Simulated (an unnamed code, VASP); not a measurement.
# Hf4CuP: results and run times by method

The system is a crystal of composition Hf4CuP. A run at the r²SCAN level (12 atoms, 6×6×8 k mesh) took 58 s in the unnamed code, on 2 threads of an Intel Xeon 6975P-C (Granite Rapids).

Cell: 12 atoms, space group P4/mcc, edges of 6.488, 6.488 and 5.216 Å, angles of 90°, 18.29 Å³ per atom. Single point with forces, stress and populations, computed with the unnamed code. Settings: plane waves to 500 eV with PAW; a 6×6×8 k mesh; no spin polarisation. r²SCAN took 58 s on 2 threads of an Intel Xeon 6975P-C (Granite Rapids). Result: no gap, pressure −1.8 GPa, largest force 0.124 eV/Å.

Another cell: 12 atoms, space group P4/mcc, edges of 6.360, 6.360 and 5.113 Å, angles of 90°, 17.23 Å³ per atom. Single point with forces and stress, computed with VASP 6.6.1. Settings: plane waves to 600 eV with PAW (Cu, Hf_pv, P); a 6×6×8 shifted k mesh; no spin polarisation; PBEsol+U (U = 5 eV on Hf). Result: no gap, pressure 19.3 GPa, largest force 0.497 eV/Å.

The r²SCAN run was launched with `dft run input.yaml --threads 2 --pin off --max-ram 3584MiB --backend cpu --events-out ev --progress --plain --runs-dir out`.

Times are wall-clock times, each measured once on a shared host, where other jobs can slow it. The times of the unnamed code are those of a development build of December 2026. The results hold for the settings shown, and need not be converged.
